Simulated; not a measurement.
# How long does CCSD(T) take for C3H8BI?

C3H8BI (SMILES CCB(C)I) has 13 atoms, and is taken here as neutral and with spin multiplicity 1. A run at the CCSD(T)/def2-SVP level (122 basis functions) needed 32 s, on 2 threads of an Arm Neoverse V1. Every run below took under a minute.

Neighbour distances: B–I 2.18 Å, C–C 1.53 Å, B–C 1.56 to 1.57 Å, C–H 1.10 to 1.11 Å. Single points, computed with an electronic-structure code. Settings: core potential. Hardware for each run: 2 threads of an Arm Neoverse V1.

| Method | Basis | Energy (hartree) | Correlation energy (hartree) | HOMO–LUMO gap (eV) | Dipole (D) | Wall time | Notes |
| --- | --- | --- | --- | --- | --- | --- | --- |
| PBE0 | def2-SVPD (179 functions) | −441.46036 | – | 5.98 | 2.08 | 8.4 s | also forces |
| MP2 | def2-TZVPP (286 functions) | −440.83026 | −1.12893 | – | – | 13 s | 8 frozen orbitals |
| CCSD(T) | def2-SVP (122 functions) | −440.25646 | −0.71717 | – | – | 32 s | 8 frozen orbitals |

No ratio to PBE0/def2-SVPD is drawn for MP2/def2-TZVPP or CCSD(T)/def2-SVP, since the runs differ in settings.

Another geometry was used too. Neighbour distances: B–I 2.11 Å, C–C 1.53 Å, B–C 1.57 to 1.58 Å, C–H 1.09 to 1.10 Å. Single point, run with an electronic-structure code. Settings: def2-SVP (122 functions); no search from other starts; core potential. r²SCAN-D4 took 2.5 s on 2 threads of an Arm Neoverse V1. Result: energy −441.64173 hartree.

The CCSD(T)/def2-SVP run was launched with `dft run input.yaml --threads 2 --pin off --max-ram 4350MiB --events-out events.jsonl --progress --plain --runs-dir runs`.

Each time is the wall time of a single run on a shared host, where other jobs can slow it. The times of the program are those of a development build of December 2026. Unless noted, its times include a search for a lower state from other starts. The results hold for the settings shown, and need not be converged.
